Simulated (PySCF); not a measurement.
# How long does PBE0 take for N2HO?

N2HO (SMILES N=[N+]=O) has 4 atoms, and is taken here with a charge of +1 and with spin multiplicity 1. An NMR calculation at the PBE0/pcSseg-2 level (122 basis functions) needed 6.6 s in PySCF, on 1 thread of an Arm Neoverse N1. Every run below took under ten seconds.

Neighbour distances: N–O 1.12 Å, N–N 1.13 Å, N–H 1.03 Å. NMR calculations, run with PySCF 2.14.0 (with in-house routines). Settings: pcSseg-2 (122 functions); density fitting. Each one ran with 1 thread of an Arm Neoverse N1.

| Method | Mean H shielding (ppm) | HOMO–LUMO gap (eV) | Wall time | Notes |
| --- | --- | --- | --- | --- |
| KT3 | 23.05 | 5.90 | 7.2 s |  |
| B97-2 | 22.93 | 7.98 | 4.9 s |  |
| PBE0 | 22.82 | 8.36 | 6.6 s | also field gradients |
| ωB97X-D | 22.84 | 12.10 | 6.1 s |  |

With matching settings and hardware, ωB97X-D took about 0.85 times as long as KT3. A ratio under one can come from fewer iterations or a quieter host. No ratio to KT3 is drawn for PBE0, since the runs differ in settings.

Each time is the wall time of a single run on a shared host, where other jobs can slow it. The results hold for the settings shown, and need not be converged.
